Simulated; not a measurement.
# TaH4O4F: results and run times by method

TaH4O4F has 10 atoms, and is taken here with a charge of +1 and with spin multiplicity 2. A run at the CCSD(T)/def2-TZVPP level (267 basis functions) finished in 66 s, on one NVIDIA H100 GPU and 2 threads of an AMD EPYC 7R13 (Zen 3). Every run below took under five minutes.

Neighbour distances: Ta–F 1.90 Å, Ta–O 1.90 to 1.93 Å, O–H 0.96 Å. Single points, run with an electronic-structure code. Settings: unrestricted; core potential.

| Method | Basis | Energy (hartree) | Correlation energy (hartree) | Wall time | Hardware | Notes |
| --- | --- | --- | --- | --- | --- | --- |
| PBE-D4 | def2-TZVPP (267 functions) | −459.90935 | – | 29 s | 2 threads, AMD EPYC 7R13 (Zen 3) |  |
| r²SCAN-D4 | def2-TZVPP (267 functions) | −460.12234 | – | 57 s | 2 threads, AMD EPYC 7R13 (Zen 3) |  |
| B3LYP-D4 | def2-TZVPP (267 functions) | −460.28493 | – | 30 s | 2 threads, AMD EPYC 7R13 (Zen 3) |  |
| PBE0-D4 | def2-TZVPP (267 functions) | −459.82398 | – | 45 s | 2 threads, AMD EPYC 7R13 (Zen 3) |  |
| ωB97M-V | def2-TZVPP (267 functions) | −460.03654 | – | 2.3 min | 2 threads, AMD EPYC 7R13 (Zen 3) |  |
| B2PLYP | def2-TZVPP (267 functions) | −459.88679 | – | 1.9 min | 2 threads, AMD EPYC 7R13 (Zen 3) | 5 frozen orbitals |
| MP2 | def2-QZVPP (486 functions) | −459.44874 | −1.72162 | 27 s | 1 × NVIDIA H100 + 2 threads, AMD EPYC 7R13 (Zen 3) | 5 frozen orbitals |
| CCSD(T) | def2-TZVPP (267 functions) | −459.34731 | −1.63965 | 66 s | 1 × NVIDIA H100 + 2 threads, AMD EPYC 7R13 (Zen 3) | 5 frozen orbitals |

No ratio to PBE-D4/def2-TZVPP is drawn for the higher levels, because of different hardware or settings or searches for a lower state.

The CCSD(T)/def2-TZVPP run was launched with `dft run in.yaml --threads 2 --pin off --events-out ev --progress --plain --max-ram 32768MiB --backend cuda --devices 0, --max-vram 18GiB`.

Times are wall-clock times, each measured once on a host shared with other jobs, which makes it rough. Other jobs may have used the GPU too. The times of the program are those of a development build of December 2026. Unless noted, its times include a search for a lower state from other starts. The results hold for the settings shown, and need not be converged.
